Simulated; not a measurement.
C4H2F2Se: results and run times by method

C4H2F2Se (SMILES Fc1ccc(F)[se]1) has 9 atoms, and is taken here as neutral and with spin multiplicity 1. A run at the CCSD(T)/def2-SVP level (126 basis functions) needed 20 s, on 2 threads of an Intel Xeon 6975P-C (Granite Rapids). Every run below took under a minute.

Neighbour distances: C–Se 1.89 Å, C–F 1.33 Å, C–C 1.36 to 1.44 Å, C–H 1.09 Å. Single points, computed with an electronic-structure code. Each one ran with 2 threads of an Intel Xeon 6975P-C (Granite Rapids).

Method   Basis                       Energy (hartree)  Correlation energy (hartree)  Wall time  Notes
MP2      def2-TZVPP (262 functions)  −2752.82400       −1.38836                      8.7 s      15 frozen orbitals
CCSD(T)  def2-SVP (126 functions)    −2751.88724       −1.17427                      20 s       15 frozen orbitals

No cost ratio is given, since the runs differ in settings.

Another geometry was used too. Neighbour distances: C–Se 1.87 Å, C–F 1.33 Å, C–C 1.35 to 1.42 Å, C–H 1.07 to 1.08 Å. Single point, computed with an electronic-structure code. Settings: def2-SVP (126 functions); no search from other starts. r²SCAN-D4 took 1.4 s on 2 threads of an Intel Xeon 6975P-C (Granite Rapids). Result: energy −2754.08186 hartree, HOMO–LUMO gap 4.43 eV.

The CCSD(T)/def2-SVP run was launched with:
    dft run input.yaml --threads 2 --pin off --max-ram 5220MiB --events-out events.jsonl --progress --plain --runs-dir runs

Times are wall-clock times, each measured once on a shared host, where other jobs can slow it. The program was a development build of December 2026, and later builds may differ in speed. Unless noted, its times include a search for a lower state from other starts. Results belong to these settings; their convergence is not shown here.
